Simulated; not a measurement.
# CH9AsSi2: results and run times by method

CH9AsSi2 (SMILES [SiH3][SiH2]C[AsH2]) has 13 atoms, and is taken here as neutral and with spin multiplicity 1. A run at the CCSD(T)/def2-TZVPP level (289 basis functions) needed 6.0 min, on 4 threads of an Arm Neoverse V2. Every run below took under ten minutes.

Neighbour distances include: C–As 1.98 Å, Si–Si 2.34 Å, Si–C 1.88 Å, As–H 1.52 to 1.53 Å. Single points, run with an electronic-structure code. Each one ran with 4 threads of an Arm Neoverse V2.

| Method | Basis | Energy (hartree) | Correlation energy (hartree) | HOMO–LUMO gap (eV) | Dipole (D) | Wall time | Notes |
| --- | --- | --- | --- | --- | --- | --- | --- |
| LDA | def2-TZVPP (289 functions) | −2852.34650 | – | 5.07 | – | 2.0 s |  |
| BLYP-D4 | def2-TZVPP (289 functions) | −2858.42178 | – | 5.17 | – | 3.4 s |  |
| B97M-V | def2-TZVPP (289 functions) | −2857.84201 | – | 5.56 | – | 15 s |  |
| r²SCAN-D4 | def2-TZVPP (289 functions) | −2858.31048 | – | 5.67 | 0.92 | 7.5 s | also forces |
| HSE06-D4 | def2-TZVPP (289 functions) | −2857.82146 | – | 6.28 | – | 6.5 s |  |
| PBE0-D4 | def2-TZVPP (289 functions) | −2857.83705 | – | 7.04 | – | 6.0 s |  |
| r²SCANh-D4 | def2-TZVPP (289 functions) | −2858.30107 | – | 6.35 | – | 8.5 s |  |
| B2PLYP | def2-TZVPP (289 functions) | −2857.73510 | – | – | – | 9.5 s | 20 frozen orbitals |
| MP2 | def2-QZVPP (556 functions) | −2856.28285 | −1.02180 | – | – | 40 s | 20 frozen orbitals |
| RPA@PBE | def2-TZVPP (289 functions) | −2856.39100 | −1.26300 | – | – | 8.5 s | 20 frozen orbitals |
| CCSD(T) | def2-TZVPP (289 functions) | −2855.99878 | −0.80292 | – | – | 6.0 min | 20 frozen orbitals |

At the same numerical settings on the same kind of machine, B2PLYP/def2-TZVPP took about 4.7 times as long as LDA/def2-TZVPP, RPA@PBE/def2-TZVPP about 4.2 times and CCSD(T)/def2-TZVPP about 180 times. No ratio to LDA/def2-TZVPP is drawn for r²SCAN-D4/def2-TZVPP or MP2/def2-QZVPP, since the runs differ in settings.

The CCSD(T)/def2-TZVPP run was launched with `dft run in.yaml --threads 4 --pin off --events-out ev --progress --plain --max-ram 10444MiB`.

Times are wall-clock times, each measured once on a host shared with other jobs, which makes it rough. The times of the program are those of a development build of December 2026. Unless noted, its times include a search for a lower state from other starts. Results belong to these settings; their convergence is not shown here.
